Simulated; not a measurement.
# TiAl6 at 3 levels of theory: results, times and hardware

TiAl6 has 7 atoms, and is taken here as neutral and with spin multiplicity 1. A run at the PBE0-D4/def2-TZVP level (267 basis functions) needed 23 s, on 4 threads of an Arm Neoverse V1.

Neighbour distances: Ti–Al 2.60 to 2.83 Å, Al–Al 2.48 to 2.89 Å. Single points, run with an electronic-structure code. Settings: def2-TZVP (267 functions); no search from other starts. Each run used 4 threads of an Arm Neoverse V1.
- PBE-D4 (started from an earlier run): 8.0 s; energy −2303.05368 hartree, HOMO–LUMO gap 0.05 eV
- r²SCAN-D4 (started from an earlier run): 17 s; energy −2303.84480 hartree, HOMO–LUMO gap 0.20 eV
- PBE0-D4: 23 s; energy −2303.14948 hartree, HOMO–LUMO gap 1.55 eV

No ratio to PBE-D4 is drawn for r²SCAN-D4 or PBE0-D4, because of different settings or a start from an earlier run.

The PBE0-D4 run was launched with `dft run in.yaml --threads 4 --pin off --events-out ev --progress --plain --max-ram 4787MiB`.

Each time is the wall time of a single run on a shared host, where other jobs can slow it. The program was a development build of December 2026, and later builds may differ in speed. The results hold for the settings shown, and need not be converged.
